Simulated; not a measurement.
# Timings for CNiO2: PBE, PBE0 and more

CNiO2 has 4 atoms, and is taken here as neutral and with spin multiplicity 3, which need not be its ground state. A run at the PBE0-D4/def2-SVPD level (100 basis functions) took 17 s, on 4 threads of an Intel Xeon at 2.5 GHz (Skylake/Cascade Lake).

Neighbour distances: Ni–O 2.17 Å, Ni–C 2.09 Å, C–O 1.17 to 1.20 Å. Single points, computed with an electronic-structure code. Settings: unrestricted. Each run used 4 threads of an Intel Xeon at 2.5 GHz (Skylake/Cascade Lake).

| Method | Basis | Energy (hartree) | Wall time | Notes |
| --- | --- | --- | --- | --- |
| LDA | def2-TZVPPD | −1692.89623 | 22 s |  |
| PBE-D4 | def2-TZVPPD | −1696.53004 | 32 s |  |
| r²SCAN-D4 | def2-TZVPPD | −1696.84875 | 36 s |  |
| B3LYP-D4 | def2-TZVPPD | −1696.99639 | 34 s |  |
| PBE0-D4 | def2-SVPD (100 functions) | −1696.08165 | 17 s |  |
| ωB97M-V | def2-TZVPPD | −1696.80579 | 1.8 min |  |
| B2PLYP | def2-TZVPPD | −1696.65401 | 87 s | 8 frozen orbitals |

No ratio to PBE-D4/def2-TZVPPD is drawn for the higher levels, because of different settings or searches for a lower state.

The PBE0-D4/def2-SVPD run was launched with `dft run input.yaml --threads 4 --pin off --max-ram 10240MiB --backend cpu --events-out ev --progress --plain --runs-dir out`.

Times are wall-clock times, each measured once on a host shared with other jobs, which makes it rough. The program was a development build of December 2026, and later builds may differ in speed. Unless noted, its times include a search for a lower state from other starts. The results hold for the settings shown, and need not be converged.
